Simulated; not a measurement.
# BSi2 at 10 levels of theory: results, times and hardware

BSi2 has 3 atoms, and is taken here as neutral and with spin multiplicity 4, which need not be its ground state. A run at the CCSD(T)/def2-TZVPP level (115 basis functions) finished in 2.5 s, on 4 threads of an Arm Neoverse V1, building on an earlier run. Every run below took under ten seconds.

Neighbour distances: Si–Si 2.20 Å, B–Si 1.98 Å. Single points, run with an electronic-structure code. Settings: unrestricted; no search from other starts. Each one ran with 4 threads of an Arm Neoverse V1.

| Method | Basis | Energy (hartree) | Correlation energy (hartree) | Wall time | Notes |
| --- | --- | --- | --- | --- | --- |
| PBE-D4 | def2-TZVP (105 functions) | −603.34201 | – | 0.75 s | started from an earlier run |
| B97M-V | def2-TZVP (105 functions) | −603.53057 | – | 2.6 s | started from an earlier run |
| r²SCAN-D4 | def2-TZVP (105 functions) | −603.60101 | – | 1.9 s | started from an earlier run |
| HF | STO-3G (23 functions) | −595.31670 | – | 0.15 s |  |
| CAM-B3LYP-D4 | def2-TZVP (105 functions) | −603.63946 | – | 2.2 s | started from an earlier run |
| HSE06-D4 | def2-TZVP (105 functions) | −603.37610 | – | 1.1 s | started from an earlier run |
| ωB97M-V | def2-TZVP (105 functions) | −603.60579 | – | 8.0 s | started from an earlier run |
| MP2 | def2-TZVP (105 functions) | −602.64537 | −0.25501 | 0.55 s | 11 frozen orbitals; started from an earlier run |
| RPA@PBE | def2-TZVP (105 functions) | −602.83792 | −0.47967 | 1.1 s | 11 frozen orbitals; started from an earlier run |
| CCSD(T) | def2-TZVPP (115 functions) | −602.69660 | −0.30613 | 2.5 s | 11 frozen orbitals; started from an earlier run |

No ratio to PBE-D4/def2-TZVP is drawn for the higher levels, because of different settings or a start from an earlier run.

The CCSD(T)/def2-TZVPP run was launched with `dft run in.yaml --threads 4 --pin off --events-out ev --progress --plain --max-ram 3916MiB`.

Each time is the wall time of a single run on a host shared with other jobs, which makes it rough. The times of the program are those of a development build of December 2026. Results belong to these settings; their convergence is not shown here.
